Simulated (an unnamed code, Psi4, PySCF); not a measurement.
NHO3 at 19 levels of theory: results, times and hardware

NHO3 has 5 atoms, and is taken here as neutral and with spin multiplicity 1.

Neighbour distances: O–O 1.44 Å, N–O 1.20 to 1.27 Å, O–H 0.98 Å. Single points, computed with the unnamed code. Settings: def2-SVP (61 functions). Each run used 1 thread of an Intel Xeon at 2.5 GHz (Skylake/Cascade Lake).

Method          Energy (hartree)  Correlation energy (hartree)  Wall time  Notes
PBE-D3(BJ)-ATM  −280.35945        –                             1.8 s
B97M-V          −280.52737        –                             5.7 s
r²SCAN-D4       −280.48419        –                             2.9 s
HF              −279.15842        –                             0.99 s
B3LYP           −280.61152        –                             1.3 s
HSE06-D4        −280.31092        –                             2.1 s
ωB97M-V         −280.53290        –                             6.3 s
B2PLYP          −280.37187        –                             2.4 s      4 frozen orbitals
MP2             −279.88932        −0.73089                      1.2 s      4 frozen orbitals
RPA@PBE         −280.19107        −1.09649                      2.6 s      4 frozen orbitals
CCSD(T)         −279.92652        −0.76809                      4.8 s      4 frozen orbitals

At the same numerical settings on the same kind of machine, B2PLYP took about 1.3 times as long as PBE-D3(BJ)-ATM, MP2 about 0.67 times and RPA@PBE about 1.5 times. A ratio under one can come from fewer iterations or a quieter host. No ratio to PBE-D3(BJ)-ATM is drawn for CCSD(T), since the runs differ in settings. MP2 gives 95 % of the correlation energy of CCSD(T).

Another geometry was used too. Neighbour distances: O–O 1.40 Å, N–O 1.18 to 1.35 Å, O–H 0.98 Å. Single points, run with PySCF 2.14.0.

Method     Basis                         Energy (hartree)  Correlation energy (hartree)  HOMO–LUMO gap (eV)  Dipole (D)  Hardware                                       Notes
PBE        6-311+G** (94 functions)      −280.66697        –                             3.81                0.92        1 thread, Arm Neoverse V1
r²SCAN     6-311+G** (94 functions)      −280.80084        –                             4.18                0.93        1 thread, Arm Neoverse V1
PBE0       6-311+G** (94 functions)      −280.62883        –                             6.43                0.97        1 thread, Arm Neoverse V1
B2PLYP     6-311+G** (94 functions)      −280.70567        –                             –                   –           1 thread, Arm Neoverse V1                      4 frozen orbitals
G₀W₀@PBE0  ANO-RCC-VTZP (134 functions)  –                 –                             11.45               –           1 thread, Intel Xeon 6975P-C (Granite Rapids)  sfX2C
CCSD(T)    6-311+G** (94 functions)      −280.30280        −0.82770                      –                   –           1 thread, Arm Neoverse V1                      4 frozen orbitals

The GW gap is that between quasiparticle levels.

Neighbour distances at the start: O–O 1.40 Å, N–O 1.18 to 1.35 Å, O–H 0.98 Å. Geometry optimisations, run with the unnamed code. Settings: def2-TZVPP (138 functions).

Method     Energy (hartree)  Correlation energy (hartree)  Dipole (D)  Wall time  Hardware                     Notes
PBE-D4     −280.71086        –                             0.91        34 s       2 threads, AMD EPYC (Zen 3)
r²SCAN-D4  −280.84075        –                             0.91        49 s       2 threads, AMD EPYC (Zen 3)
B3LYP-D4   −280.96831        –                             0.98        46 s       2 threads, AMD EPYC (Zen 3)
B2PLYP     −280.78714        –                             –           2.1 min    2 threads, AMD EPYC (Zen 3)  4 frozen orbitals
MP2        −280.44030        −0.92456                      –           27 s       2 threads, Arm Neoverse V1   4 frozen orbitals

No ratio to PBE-D4 is drawn for the higher levels, because of different hardware or settings or possibly different numbers of steps.

Neighbour distances: O–O 1.40 Å, N–O 1.18 to 1.35 Å, O–H 0.98 Å. Single points, computed with Psi4 1.11. Settings: 6-311+G** (94 functions).

Method      Energy (hartree)  Correlation energy (hartree)  HOMO–LUMO gap (eV)  Dipole (D)  Hardware                                             Notes
PBE         −280.66697        –                             3.81                0.92        1 thread, Intel Xeon Platinum 8259CL (Cascade Lake)  also forces
r²SCAN      −280.80084        –                             4.18                0.93        1 thread, Intel Xeon Platinum 8259CL (Cascade Lake)
HF          −279.47510        –                             15.31               1.15        1 thread, Intel Xeon 6975P-C (Granite Rapids)        also forces
B3LYP       −280.92498        –                             5.88                0.97        1 thread, Intel Xeon Platinum 8259CL (Cascade Lake)
DSD-PBEP86  −280.44212        –                             –                   –           1 thread, Intel Xeon 6975P-C (Granite Rapids)        4 frozen orbitals; density fitting for correlation
MP2         −280.26453        −0.78942                      –                   –           1 thread, Intel Xeon 6975P-C (Granite Rapids)        4 frozen orbitals
MP3         −280.24695        −0.77185                      –                   –           1 thread, Intel Xeon 6975P-C (Granite Rapids)        4 frozen orbitals
CCSD(T)     −280.30280        −0.82770                      –                   –           1 thread, Intel Xeon 6975P-C (Granite Rapids)        4 frozen orbitals

MP2 gives 95 % of the correlation energy of CCSD(T).

The CCSD(T)/6-311+G** (PySCF) run was launched with:
    OMP_NUM_THREADS=1 python job.py

Times are wall-clock times, each measured once on a shared host, where other jobs can slow it. The times of the unnamed code are those of a development build of December 2026. Unless noted, its times include a search for a lower state from other starts. Results belong to these settings; their convergence is not shown here.
